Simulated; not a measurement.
# TiN2: results and run times by method

TiN2 has 3 atoms, and is taken here with a charge of +1 and with spin multiplicity 2. A run at the SC-NEVPT2(9,9)/def2-SVP level (59 basis functions) needed 66 s, on 1 thread of an Arm Neoverse V1. Every run below took under ten minutes.

Neighbour distances: Ti–N 1.97 Å, N–N 1.18 Å. Single points, run with an electronic-structure code.

| Method | Basis | Energy (hartree) | Correlation energy (hartree) | Wall time | Hardware | Notes |
| --- | --- | --- | --- | --- | --- | --- |
| PBE | def2-SVP (59 functions) | −958.10712 | – | 71 s | 1 thread, Arm Neoverse V1 | unrestricted |
| revPBE | def2-SVP (59 functions) | −958.32857 | – | 80 s | 1 thread, Arm Neoverse V1 | unrestricted |
| r²SCAN | def2-SVP (59 functions) | −958.35809 | – | 5.5 min | 1 thread, Arm Neoverse V1 | unrestricted |
| HF | def2-SVP (59 functions) | −956.86211 | – | 18 s | 1 thread, Arm Neoverse V1 | unrestricted |
| B3LYP | def2-SVP (59 functions) | −958.45624 | – | 35 s | 1 thread, Arm Neoverse V1 | unrestricted |
| PBE0 | def2-SVP (59 functions) | −958.11913 | – | 39 s | 1 thread, Arm Neoverse V1 | unrestricted |
| ωB97M-V | def2-SVP (59 functions) | −958.36285 | – | 3.1 min | 1 thread, Arm Neoverse V1 | unrestricted |
| B2PLYP | def2-SVP (59 functions) | −958.08914 | – | 52 s | 1 thread, Arm Neoverse V1 | 11 frozen orbitals; unrestricted |
| RPA@PBE | def2-SVP (59 functions) | −957.39170 | −0.60861 | 73 s | 1 thread, Arm Neoverse V1 | 11 frozen orbitals; unrestricted |
| RPA@PBE | def2-TZVPP (126 functions) | −957.76483 | −0.74250 | 12 s | 1 × NVIDIA H100 + 2 threads, AMD EPYC 7R13 (Zen 3) | 11 frozen orbitals; unrestricted |
| SC-NEVPT2(9,9) | def2-SVP (59 functions) | −957.20335 | – | 66 s | 1 thread, Arm Neoverse V1 | frozen core; restricted open-shell |

No ratio to PBE/def2-SVP is drawn for the higher levels, because of different hardware or settings or searches for a lower state. ⟨S²⟩ of the unrestricted determinant reaches 1.55, against 0.75 for a pure spin state.

The SC-NEVPT2(9,9)/def2-SVP run was launched with `dft run in.yaml --threads 1 --pin off --events-out ev --progress --plain --max-ram 2393MiB`.

Each time is the wall time of a single run on a shared host, where other jobs can slow it. Other jobs may have used the GPU too. The times of the program are those of a development build of December 2026. Unless noted, its times include a search for a lower state from other starts. Results belong to these settings; their convergence is not shown here.
